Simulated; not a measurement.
# ScAg4: results and run times by method

The system is a crystal of composition ScAg4. A relaxation of cell and atoms at the r²SCAN level (5 atoms, 6×6×6 k mesh) took 41 s, on 2 threads of an Intel Xeon Platinum 8488C (Sapphire Rapids). Every run below took under five minutes.

Starting cell: 5 atoms, space group I4/m, edges of 5.074 Å, angles of 99.2°, 99.2° and 132.7°, 17.58 Å³ per atom. Relaxations of cell and atoms, computed with an electronic-structure code. Settings: no spin polarisation.

| Method | Basis | k mesh | Relaxed volume (Å³/atom) | Gap (eV) | Wall time | Hardware |
| --- | --- | --- | --- | --- | --- | --- |
| PBE | PAW, 420 eV | 10×10×10 | 18.26 | none | 2.2 min | 1 thread, Intel Xeon Platinum 8488C (Sapphire Rapids) |
| r²SCAN | PAW (an earlier set), 500 eV | 6×6×6 | 17.77 | none | 41 s | 2 threads, Intel Xeon Platinum 8488C (Sapphire Rapids) |

No cost ratio is given, since the runs differ in hardware and settings.

The r²SCAN run was launched with `dft run input.yaml --threads 2 --pin off --max-ram 5632MiB --backend cpu --events-out ev --progress --plain --runs-dir out`.

Each time is the wall time of a single run on a shared host, where other jobs can slow it. The program was a development build of December 2026, and later builds may differ in speed. Results belong to these settings; their convergence is not shown here.
